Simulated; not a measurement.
# GaNHOCl: results and run times by method

GaNHOCl (SMILES O[N][Ga+][Cl]) has 5 atoms, and is taken here with a charge of +1 and with spin multiplicity 2. A run at the CCSD(T)/def2-SVP level (83 basis functions) needed 16 s, on 1 thread of an Intel Xeon 6975P-C (Granite Rapids). Every run below took under a minute.

Neighbour distances: Ga–Cl 2.06 Å, Ga–N 1.89 Å, N–O 1.32 Å, O–H 0.98 Å. Single points, computed with an electronic-structure code. Settings: unrestricted. Each run used 1 thread of an Intel Xeon 6975P-C (Granite Rapids).

| Method | Basis | Energy (hartree) | Correlation energy (hartree) | Wall time | Notes |
| --- | --- | --- | --- | --- | --- |
| MP2 | def2-TZVPP (166 functions) | −2513.18599 | −0.78793 | 23 s | 16 frozen orbitals |
| CCSD(T) | def2-SVP (83 functions) | −2512.51543 | −0.68874 | 16 s | 16 frozen orbitals |

No ratio is drawn from the two times, since the runs differ in settings.

Another geometry was used too. Neighbour distances: Ga–Cl 2.08 Å, Ga–N 1.96 Å, N–O 1.31 Å, O–H 0.99 Å. Single point, run with an electronic-structure code. Settings: def2-SVP (83 functions); unrestricted; no search from other starts. r²SCAN-D4 took 2.4 s on 1 thread of an Intel Xeon 6975P-C (Granite Rapids). Result: energy −2514.69329 hartree.

The CCSD(T)/def2-SVP run was launched with `dft run input.yaml --threads 1 --pin off --max-ram 2610MiB --events-out events.jsonl --progress --plain --runs-dir runs`.

Times are wall-clock times, each measured once on a shared host, where other jobs can slow it. The program was a development build of December 2026, and later builds may differ in speed. Unless noted, its times include a search for a lower state from other starts. Results belong to these settings; their convergence is not shown here.
